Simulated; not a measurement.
The cost of calculations on CuNH3Br3

CuNH3Br3 has 8 atoms, and is taken here with a charge of −1 and with spin multiplicity 2. A run at the RPA@PBE/def2-TZVPD level (283 basis functions) took 25 s, on 4 threads of an Arm Neoverse V2, building on an earlier run. Every run below took under a minute.

Neighbour distances: Cu–Br 2.38 to 2.47 Å, Cu–N 2.07 Å, N–H 1.02 to 1.03 Å. Single points, run with an electronic-structure code. Settings: unrestricted; no search from other starts. Each run used 4 threads of an Arm Neoverse V2.

Method            Basis                       Energy (hartree)  Correlation energy (hartree)  Wall time  Notes
PBE-D4            def2-TZVPD (283 functions)  −9418.36920       –                             11 s       started from an earlier run
r²SCAN-D4         def2-TZVPD (283 functions)  −9419.75574       –                             25 s       started from an earlier run
HF                def2-TZVPD (283 functions)  −9412.68736       –                             27 s       started from an earlier run
B3LYP-D3(BJ)-ATM  cc-pVTZ-DK (269 functions)  −9530.71639       –                             36 s       also forces
LC-ωPBE           def2-TZVPD (283 functions)  −9418.51853       –                             27 s       started from an earlier run
PBE0-D4           def2-TZVPD (283 functions)  −9418.63476       –                             28 s       started from an earlier run
MP2               def2-TZVPD (283 functions)  −9414.10512       −1.41776                      34 s       37 frozen orbitals; started from an earlier run
RPA@PBE           def2-TZVPD (283 functions)  −9414.68130       −2.16494                      25 s       37 frozen orbitals; started from an earlier run

No ratio to PBE-D4/def2-TZVPD is drawn for the higher levels, because of different settings or a start from an earlier run.

The RPA@PBE/def2-TZVPD run was launched with:
    dft run in.yaml --threads 4 --pin off --events-out ev --progress --plain --max-ram 4787MiB

Times are wall-clock times, each measured once on a host shared with other jobs, which makes it rough. The program was a development build of December 2026, and later builds may differ in speed. Results belong to these settings; their convergence is not shown here.
